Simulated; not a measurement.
How long does CCSD(T) take for SiH2OF2?

SiH2OF2 has 6 atoms, and is taken here as neutral and with spin multiplicity 1. A run at the CCSD(T)/def2-TZVPP level (163 basis functions) took 42 s, on 2 threads of an Arm Neoverse V1. Every run below took under a minute.

Neighbour distances: Si–F 1.57 Å, Si–O 1.50 Å, H–H 0.76 Å. No bond of normal length joins SiOF2 and H2, which come within 2.07 Å. Single points, run with an electronic-structure code. Hardware for each run: 2 threads of an Arm Neoverse V1.

Method     Basis                       Energy (hartree)  Correlation energy (hartree)  HOMO–LUMO gap (eV)  Wall time  Notes
BLYP-D4    def2-TZVPP (163 functions)  −565.83346        –                             –                   1.8 s
PBE-D4     def2-TZVPP (163 functions)  −565.43177        –                             –                   1.7 s
B97M-V     def2-TZVPP (163 functions)  −565.67557        –                             –                   8.5 s
r²SCAN-D4  def2-TZVPP (163 functions)  −565.70643        –                             –                   3.2 s
HF         STO-3G (26 functions)       −556.56315        –                             –                   0.15 s
B3LYP-D4   def2-TZVPP (163 functions)  −565.87411        –                             –                   2.3 s
PBE0-D4    def2-TZVPP (163 functions)  −565.45073        –                             7.99                2.2 s
ωB97M-V    def2-TZVPP (163 functions)  −565.75791        –                             –                   7.0 s
PBE-QIDH   def2-TZVPP (163 functions)  −565.33566        –                             –                   4.1 s      8 frozen orbitals
MP2        def2-QZVPP (301 functions)  −565.05039        −0.95436                      –                   12 s       8 frozen orbitals
RPA@PBE    def2-TZVPP (163 functions)  −565.34068        −1.32902                      –                   4.1 s      8 frozen orbitals
CCSD(T)    def2-TZVPP (163 functions)  −564.98035        −0.90797                      –                   42 s       8 frozen orbitals

On like hardware and at like settings, PBE-QIDH/def2-TZVPP took about 2.5 times as long as PBE-D4/def2-TZVPP, RPA@PBE/def2-TZVPP about 2.5 times and CCSD(T)/def2-TZVPP about 25 times. No ratio to PBE-D4/def2-TZVPP is drawn for MP2/def2-QZVPP, since the runs differ in settings.

The CCSD(T)/def2-TZVPP run was launched with:
    dft run in.yaml --threads 2 --pin off --events-out ev --progress --plain --max-ram 4352MiB

Each time is the wall time of a single run on a host shared with other jobs, which makes it rough. The program was a development build of December 2026, and later builds may differ in speed. Unless noted, its times include a search for a lower state from other starts. Results belong to these settings; their convergence is not shown here.
